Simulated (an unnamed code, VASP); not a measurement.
# Ga3AlN4 at 4 levels of theory: results, times and hardware

The system is a crystal of composition Ga3AlN4. A run at the HSE06 level (8 atoms, 4×4×2 k mesh) finished in 46 s in the unnamed code, on 4 threads of an Arm Neoverse V1.

Cell: 8 atoms, space group P-4m2, edges of 3.160, 3.160 and 8.919 Å, angles of 90°, 11.13 Å³ per atom. Single points with forces, stress and bands on a path, computed with the unnamed code. Settings: no spin polarisation. Each one ran with 4 threads of an Arm Neoverse V1.
- PBE (plane waves to 420 eV with PAW; 8×8×4 mesh): 8.5 s; gap 2.25 eV, pressure 5.8 GPa, largest force 0.087 eV/Å
- r²SCAN (plane waves to 500 eV with PAW; 8×8×4 mesh): 11 s; gap 2.71 eV, pressure 0.0 GPa, largest force 0.001 eV/Å
- HSE06 (plane waves to 420 eV with PAW; 4×4×2 mesh; also fields on a grid): 46 s; gap 3.54 eV, pressure −0.2 GPa, largest force 0.020 eV/Å
- PBE0 (plane waves to 420 eV with PAW; 4×4×2 mesh): 45 s; gap 4.26 eV, pressure −0.3 GPa, largest force 0.020 eV/Å

No ratio to PBE is drawn for r²SCAN, HSE06 or PBE0, since the runs differ in settings.

Starting cell: 8 atoms, space group P-4m2, edges of 3.193, 3.193 and 9.008 Å, angles of 90°, 11.48 Å³ per atom. Relaxation of cell and atoms, run with VASP 6.6.1. Settings: plane waves to 660 eV with PAW (Al, Ga_d, N); an 8×8×4 k mesh; no spin polarisation; r²SCAN. Result: relaxed volume 11.17 Å³/atom, gap 2.68 eV.

The HSE06 run was launched with `dft run input.yaml --threads 4 --pin off --max-ram 6451MiB --backend cpu --events-out ev --progress --plain --runs-dir out`.

Times are wall-clock times, each measured once on a shared host, where other jobs can slow it. The times of the unnamed code are those of a development build of December 2026. Gaps are read on the k mesh, which can miss the band edges. Results belong to these settings; their convergence is not shown here.
